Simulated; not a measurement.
# Timings for BSi3H8F: r²SCAN, CCSD(T) and more

BSi3H8F (SMILES B[Si](F)([SiH3])[SiH3]) has 13 atoms, and is taken here as neutral and with spin multiplicity 1. A run at the CCSD(T)/def2-SVP level (122 basis functions) needed 6.0 s, on 2 threads of an Intel Xeon 6975P-C (Granite Rapids). Every run below took under ten seconds.

Neighbour distances include: Si–Si 2.36 Å, Si–F 1.64 Å, B–Si 1.98 Å, Si–H 1.49 to 1.50 Å. Single points, run with an electronic-structure code. Each one ran with 2 threads of an Intel Xeon 6975P-C (Granite Rapids).
- MP2 (def2-TZVPP, 300 functions; 17 frozen orbitals): 6.3 s; energy −996.40600 hartree, correlation energy −0.72191 hartree
- CCSD(T) (def2-SVP, 122 functions; 17 frozen orbitals): 6.0 s; energy −995.87212 hartree, correlation energy −0.65742 hartree

No cost ratio is given, since the runs differ in settings.

Another geometry was used too. Neighbour distances include: Si–Si 2.34 Å, Si–F 1.66 Å, B–Si 1.93 Å, Si–H 1.47 Å. Single point, run with an electronic-structure code. Settings: def2-SVP (122 functions); no search from other starts. r²SCAN-D4 took 1.4 s on 2 threads of an Intel Xeon 6975P-C (Granite Rapids). Result: energy −997.46287 hartree, HOMO–LUMO gap 3.78 eV.

The CCSD(T)/def2-SVP run was launched with `dft run input.yaml --threads 2 --pin off --max-ram 5220MiB --events-out events.jsonl --progress --plain --runs-dir runs`.

Each time is the wall time of a single run on a host shared with other jobs, which makes it rough. The times of the program are those of a development build of December 2026. Unless noted, its times include a search for a lower state from other starts. The results hold for the settings shown, and need not be converged.
